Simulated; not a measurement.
The cost of calculations on Ge3Te2

Ge3Te2 has 5 atoms, and is taken here with a charge of +1 and with spin multiplicity 2. A run at the PBE0-D4/def2-TZVP level (244 basis functions) took 47 s, on 4 threads of an Arm Neoverse V2.

Neighbour distances: Ge–Te 2.72 to 2.84 Å, Ge–Ge 2.72 Å. Single points, computed with an electronic-structure code. Settings: def2-TZVP (244 functions); unrestricted; no search from other starts; core potential. Each run used 4 threads of an Arm Neoverse V2.

Method     Energy (hartree)  Wall time  Notes
PBE-D4     −6766.02076       23 s       started from an earlier run
r²SCAN-D4  −6767.11939       59 s       started from an earlier run
PBE0-D4    −6766.18782       47 s

No ratio to PBE-D4 is drawn for r²SCAN-D4 or PBE0-D4, because of different settings or a start from an earlier run.

The PBE0-D4 run was launched with:
    dft run in.yaml --threads 4 --pin off --events-out ev --progress --plain --max-ram 4787MiB

Each time is the wall time of a single run on a shared host, where other jobs can slow it. The times of the program are those of a development build of December 2026. Results belong to these settings; their convergence is not shown here.
